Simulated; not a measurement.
Timings for Mo2P2: PBE, RPA@PBE and more

Mo2P2 has 4 atoms, and is taken here as neutral and with spin multiplicity 3, which need not be its ground state. A run at the RPA@PBE/def2-TZVP level (154 basis functions) needed 7.0 s, on 4 threads of an Arm Neoverse V2, building on an earlier run. Every run below took under five minutes.

Neighbour distances: Mo–Mo 2.20 Å, Mo–P 2.32 Å. Single points, computed with an electronic-structure code. Settings: def2-TZVP (154 functions); unrestricted; no search from other starts; core potential; started from an earlier run. Each run used 4 threads of an Arm Neoverse V2.

Method        Energy (hartree)  Correlation energy (hartree)  Wall time  Notes
PBE-D4        −818.90857        –                             4.4 s
B97M-V        −818.94732        –                             16 s
r²SCAN-D4     −819.15261        –                             26 s
CAM-B3LYP-D4  −818.98651        –                             29 s
PBE0-D4       −818.83659        –                             14 s
ωB97M-V       −818.84681        –                             89 s
PBE-QIDH      −818.46590        –                             44 s       10 frozen orbitals
MP2           −817.58071        −1.12216                      4.5 s      10 frozen orbitals
RPA@PBE       −818.05169        −1.72744                      7.0 s      10 frozen orbitals

No ratio to PBE-D4 is drawn for the higher levels, because of a start from an earlier run. ⟨S²⟩ of the unrestricted determinant reaches 4.20, against 2.00 for a pure spin state.

The RPA@PBE run was launched with:
    dft run in.yaml --threads 4 --pin off --events-out ev --progress --plain --max-ram 3916MiB

Times are wall-clock times, each measured once on a shared host, where other jobs can slow it. The program was a development build of December 2026, and later builds may differ in speed. The results hold for the settings shown, and need not be converged.
